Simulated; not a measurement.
# C4H5N at 2 levels of theory: results, times and hardware

C4H5N has 10 atoms, and is taken here as neutral and with spin multiplicity 1. A geometry optimisation at the PBE0-D4/cc-pVDZ level (95 basis functions) took 59 s, on 2 threads of an Arm Neoverse N1. Every run below took under a minute.

Neighbour distances at the start: C–N 1.44 to 1.61 Å, C–C 1.20 to 1.48 Å, N–H 1.01 Å, C–H 1.07 to 1.16 Å. Geometry optimisations, computed with an electronic-structure code. Each one ran with 2 threads of an Arm Neoverse N1.
- PBE-D4 (def2-SVP, 95 functions): 37 s; energy −209.54695 hartree, dipole 3.25 D
- PBE0-D4 (cc-pVDZ, 95 functions): 59 s; energy −209.72320 hartree, dipole 3.46 D

No cost ratio is given, since the runs differ in settings.

The PBE0-D4/cc-pVDZ run was launched with `dft run input.yaml --threads 2 --pin off --max-ram 3072MiB --backend cpu --events-out ev --progress --plain --runs-dir out`.

Times are wall-clock times, each measured once on a host shared with other jobs, which makes it rough. The times of the program are those of a development build of December 2026. Unless noted, its times include a search for a lower state from other starts. The results hold for the settings shown, and need not be converged.
